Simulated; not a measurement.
# CuAl6 at 9 levels of theory: results, times and hardware

CuAl6 has 7 atoms, and is taken here as neutral and with spin multiplicity 2. A run at the CCSD(T)/def2-SVP level (139 basis functions) needed 35 s, on 4 threads of an Arm Neoverse V2, building on an earlier run. Every run below took under a minute.

Neighbour distances: Cu–Al 2.45 to 2.46 Å, Al–Al 2.54 to 2.91 Å. Single points, computed with an electronic-structure code. Settings: unrestricted; no search from other starts. Each run used 4 threads of an Arm Neoverse V2.

| Method | Basis | Energy (hartree) | Correlation energy (hartree) | Wall time | Notes |
| --- | --- | --- | --- | --- | --- |
| PBE-D4 | def2-TZVP (267 functions) | −3094.19229 | – | 14 s | started from an earlier run |
| r²SCAN-D4 | def2-TZVP (267 functions) | −3095.03297 | – | 40 s | started from an earlier run |
| HF | STO-3G (72 functions) | −3054.30669 | – | 4.6 s |  |
| HSE06-D4 | def2-TZVP (267 functions) | −3094.24626 | – | 23 s | started from an earlier run |
| LC-ωPBE | def2-TZVP (267 functions) | −3094.36835 | – | 51 s | started from an earlier run |
| PBE0-D4 | def2-TZVP (267 functions) | −3094.28172 | – | 40 s | started from an earlier run |
| MP2 | def2-TZVP (267 functions) | −3091.30755 | −0.92338 | 55 s | 39 frozen orbitals; started from an earlier run |
| RPA@PBE | def2-TZVP (267 functions) | −3091.63757 | −1.38024 | 17 s | 39 frozen orbitals; started from an earlier run |
| CCSD(T) | def2-SVP (139 functions) | −3090.43314 | −0.78312 | 35 s | 39 frozen orbitals; started from an earlier run |

No ratio to PBE-D4/def2-TZVP is drawn for the higher levels, because of different settings or a start from an earlier run. ⟨S²⟩ of the unrestricted determinant reaches 2.89, against 0.75 for a pure spin state. The T1 diagnostic reaches 0.082, so coupled cluster is less dependable here than usual.

The CCSD(T)/def2-SVP run was launched with `dft run in.yaml --threads 4 --pin off --events-out ev --progress --plain --max-ram 4787MiB`.

Times are wall-clock times, each measured once on a shared host, where other jobs can slow it. The times of the program are those of a development build of December 2026. The results hold for the settings shown, and need not be converged.
